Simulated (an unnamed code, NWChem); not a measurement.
# CH5ClFGeN at 14 levels of theory: results, times and hardware

CH5ClFGeN (SMILES C[NH][GeH]([F])[Cl]) has 10 atoms, and is taken here as neutral and with spin multiplicity 1. A run at the CCSD(T)/def2-TZVPP level (253 basis functions) finished in 6.5 s in the unnamed code, on one NVIDIA H100 GPU and 2 threads of an AMD EPYC 7R13 (Zen 3).

Neighbour distances include: Ge–Cl 2.15 Å, Ge–F 1.73 Å, Ge–N 1.80 Å, C–N 1.45 Å. Single points, run with the unnamed code.

| Method | Basis | Energy (hartree) | Correlation energy (hartree) | HOMO–LUMO gap (eV) | Dipole (D) | Wall time | Hardware | Notes |
| --- | --- | --- | --- | --- | --- | --- | --- | --- |
| LDA | def2-TZVPP (253 functions) | −2726.98943 | – | 4.98 | – | 2.8 s | 2 threads, AMD EPYC 7R13 (Zen 3) |  |
| BLYP-D4 | def2-TZVPP (253 functions) | −2733.12081 | – | 5.02 | – | 3.5 s | 2 threads, AMD EPYC 7R13 (Zen 3) |  |
| B97M-V | def2-TZVPP (253 functions) | −2732.55333 | – | 5.82 | – | 13 s | 2 threads, AMD EPYC 7R13 (Zen 3) |  |
| r²SCAN-D4 | def2-TZVPP (253 functions) | −2732.97201 | – | 5.76 | 2.77 | 7.5 s | 2 threads, AMD EPYC 7R13 (Zen 3) | also forces |
| HSE06-D4 | def2-TZVPP (253 functions) | −2732.47295 | – | 6.79 | – | 8.1 s | 2 threads, AMD EPYC 7R13 (Zen 3) |  |
| PBE0-D4 | def2-TZVPP (253 functions) | −2732.48974 | – | 7.56 | – | 6.0 s | 2 threads, AMD EPYC 7R13 (Zen 3) |  |
| ωB97X-V | def2-TZVPP (253 functions) | −2732.78573 | – | 12.18 | – | 12 s | 2 threads, AMD EPYC 7R13 (Zen 3) |  |
| PBE-QIDH | def2-TZVPP (253 functions) | −2732.05317 | – | – | – | 9.5 s | 2 threads, AMD EPYC 7R13 (Zen 3) | 17 frozen orbitals |
| MP2 | def2-QZVPP (480 functions) | −2731.20463 | −1.41016 | – | – | 5.5 s | 1 × NVIDIA H100 + 2 threads, AMD EPYC 7R13 (Zen 3) | 17 frozen orbitals |
| RPA@PBE | def2-TZVPP (253 functions) | −2731.35070 | −1.69792 | – | – | 8.0 s | 2 threads, AMD EPYC 7R13 (Zen 3) | 17 frozen orbitals |
| CCSD(T) | def2-TZVPP (253 functions) | −2730.88099 | −1.15102 | – | – | 6.5 s | 1 × NVIDIA H100 + 2 threads, AMD EPYC 7R13 (Zen 3) | 17 frozen orbitals |

With matching settings and hardware, PBE0-D4/def2-TZVPP took about 0.48 times as long as B97M-V/def2-TZVPP, PBE-QIDH/def2-TZVPP about 0.76 times and RPA@PBE/def2-TZVPP about 0.64 times. A ratio under one can come from fewer iterations or a quieter host. No ratio to B97M-V/def2-TZVPP is drawn for HSE06-D4/def2-TZVPP, MP2/def2-QZVPP or CCSD(T)/def2-TZVPP, because of different hardware or settings or possibly different loads on the hosts.

Neighbour distances include: Ge–Cl 2.15 Å, Ge–F 1.73 Å, Ge–N 1.80 Å, C–N 1.45 Å. Single points, computed with NWChem 7.3.0.

| Method | Basis | Energy (hartree) | HOMO–LUMO gap (eV) | Dipole (D) | Hardware | Notes |
| --- | --- | --- | --- | --- | --- | --- |
| SVWN5 | def2-SVP (117 functions) | −2726.34629 | – | 2.72 | 1 thread, Intel Xeon 6975P-C (Granite Rapids) | also forces |
| B3LYP | 6-31G* (109 functions) | −2732.75201 | 6.98 | 2.86 | 1 thread, Intel Xeon Platinum 8488C (Sapphire Rapids) | Cartesian functions; also forces |
| B2PLYP | pcseg-1 (112 functions) | −2731.94126 | – | – | 1 thread, Intel Xeon 6975P-C (Granite Rapids) | 17 frozen orbitals |

No ratio to SVWN5/def2-SVP is drawn for B3LYP/6-31G* or B2PLYP/pcseg-1, since the runs differ in hardware or settings.

The CCSD(T)/def2-TZVPP run was launched with `dft run in.yaml --threads 2 --pin off --events-out ev --progress --plain --max-ram 22528MiB --backend cuda --devices 0, --max-vram 18GiB`.

Each time is the wall time of a single run on a shared host, where other jobs can slow it. Other jobs may have used the GPU too. The unnamed code was a development build of December 2026, and later builds may differ in speed. Unless noted, its times include a search for a lower state from other starts. The results hold for the settings shown, and need not be converged.
